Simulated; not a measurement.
# C4H9FO3: results and run times by method

C4H9FO3 (SMILES COC(F)OCCO) has 17 atoms, and is taken here as neutral and with spin multiplicity 1. A run at the CCSD(T)/def2-SVP level (157 basis functions) finished in 67 s, on 4 threads of an Arm Neoverse V1. Every run below took under five minutes.

Neighbour distances include: C–F 1.37 Å, C–O 1.37 to 1.43 Å, C–C 1.52 Å, O–H 0.97 Å. Single points, computed with an electronic-structure code. Hardware for each run: 4 threads of an Arm Neoverse V1.
- MP2 (def2-TZVPP, 374 functions; 8 frozen orbitals): 11 s; energy −482.56226 hartree, correlation energy −1.63956 hartree
- CCSD(T) (def2-SVP, 157 functions; 8 frozen orbitals): 67 s; energy −481.73707 hartree, correlation energy −1.38822 hartree

No ratio is drawn from the two times, since the runs differ in settings.

Another geometry was used too. Neighbour distances include: C–F 1.37 Å, C–O 1.36 to 1.43 Å, C–C 1.53 Å, O–H 0.97 Å. Single point, run with an electronic-structure code. Settings: def2-SVP (157 functions); no search from other starts. r²SCAN-D4 took 2.1 s on 4 threads of an Arm Neoverse V1. Result: energy −482.71903 hartree.

The CCSD(T)/def2-SVP run was launched with `dft run input.yaml --threads 4 --pin off --max-ram 7830MiB --events-out events.jsonl --progress --plain --runs-dir runs`.

Each time is the wall time of a single run on a shared host, where other jobs can slow it. The program was a development build of December 2026, and later builds may differ in speed. Unless noted, its times include a search for a lower state from other starts. Results belong to these settings; their convergence is not shown here.
